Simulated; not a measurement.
# Ga32As33 at 2 levels of theory: results, times and hardware

The system is a supercell of composition Ga32As33 with a charge of −1 per cell. A run at the HSE06 level (65 atoms, 1×1×1 shifted k mesh) took 67 s, on one NVIDIA GB300 GPU and 8 threads of an Arm Neoverse V2. Every run below took under five minutes.

Cell: 65 atoms, edges of 11.320 Å, angles of 90°, 22.32 Å³ per atom. Single point with forces, populations and analysis of states, computed with an electronic-structure code. Settings: plane waves to 420 eV with PAW; a 1×1×1 shifted k mesh; no spin polarisation; symmetry off. HSE06 took 67 s on one NVIDIA GB300 GPU and 8 threads of an Arm Neoverse V2. Result: largest force 0.282 eV/Å.

At one k point in this cell, the results of HSE06 may be off.

Starting cell: 65 atoms, edges of 11.320 Å, angles of 90°, 22.32 Å³ per atom. Its atoms' positions may differ from those above. Relaxation of the atoms, computed with an electronic-structure code. Further output: populations. Settings: plane waves to 420 eV with PAW; a 1×1×1 shifted k mesh; no spin polarisation; symmetry off. PBEsol took 25 s on one NVIDIA GB300 GPU and 8 threads of an Arm Neoverse V2. Result: gap 0.61 eV.

The HSE06 run was launched with `dft run in.yaml --threads 8 --pin off --max-ram 118750MiB --runs-dir r --events-out ev --progress --plain --backend cuda --devices 0,`.

Each time is the wall time of a single run on a host shared with other jobs, which makes it rough. Other jobs may have used the GPU too. The program was a development build of December 2026, and later builds may differ in speed. Gaps lie between the cell's highest filled and lowest empty level on the k mesh. The results hold for the settings shown, and need not be converged.
